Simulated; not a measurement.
# Si2H3BrF: results and run times by method

Si2H3BrF (SMILES F[SiH2][SiH]Br) has 7 atoms, and is taken here as neutral and with spin multiplicity 2. A run at the CCSD(T)/def2-SVP level (97 basis functions) took 12 s, on 2 threads of an Intel Xeon 6975P-C (Granite Rapids). Every run below took under a minute.

Neighbour distances: Si–Br 2.24 Å, Si–Si 2.34 Å, Si–F 1.63 Å, Si–H 1.49 to 1.50 Å. Single points, computed with an electronic-structure code. Settings: unrestricted. Each run used 2 threads of an Intel Xeon 6975P-C (Granite Rapids).

| Method | Basis | Energy (hartree) | Correlation energy (hartree) | Wall time | Notes |
| --- | --- | --- | --- | --- | --- |
| MP2 | def2-TZVPP (205 functions) | −3252.35062 | −0.74177 | 4.2 s | 20 frozen orbitals |
| CCSD(T) | def2-SVP (97 functions) | −3251.58708 | −0.63621 | 12 s | 20 frozen orbitals |

No ratio is drawn from the two times, since the runs differ in settings.

Another geometry was used too. Neighbour distances: Si–Br 2.27 Å, Si–Si 2.28 Å, Si–F 1.61 Å, Si–H 1.46 to 1.47 Å. Single point, run with an electronic-structure code. Settings: def2-SVP (97 functions); unrestricted; no search from other starts. r²SCAN-D4 took 1.6 s on 2 threads of an Intel Xeon 6975P-C (Granite Rapids). Result: energy −3254.15590 hartree.

The CCSD(T)/def2-SVP run was launched with `dft run input.yaml --threads 2 --pin off --max-ram 4350MiB --events-out events.jsonl --progress --plain --runs-dir runs`.

Each time is the wall time of a single run on a shared host, where other jobs can slow it. The program was a development build of December 2026, and later builds may differ in speed. Unless noted, its times include a search for a lower state from other starts. Results belong to these settings; their convergence is not shown here.
